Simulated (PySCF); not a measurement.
How long does PBE0 take for C6H3FS?

C6H3FS (SMILES C#CC(=C)C(F)=C=S) has 11 atoms, and is taken here as neutral and with spin multiplicity 1. An NMR calculation at the PBE0/pcSseg-1 level (158 basis functions) needed 19 s in PySCF, on 1 thread of an Arm Neoverse V2.

Neighbour distances: C–S 1.55 Å, C–F 1.36 Å, C–C 1.20 to 1.46 Å, C–H 1.05 to 1.08 Å. NMR calculations with field gradients and a triplet excitation, computed with PySCF 2.14.0 (with in-house routines). Settings: density fitting. Hardware for each run: 1 thread of an Arm Neoverse V2.

Method  Basis                     Mean C shielding (ppm)  Mean H shielding (ppm)  HOMO–LUMO gap (eV)  Wall time
B3LYP   6-31G (82 functions)      46.4                    28.21                   2.89                8.4 s
PBE0    pcSseg-1 (158 functions)  25.7                    26.75                   3.24                19 s

No cost ratio is given, since the runs differ in settings.

Times are wall-clock times, each measured once on a shared host, where other jobs can slow it. The results hold for the settings shown, and need not be converged.
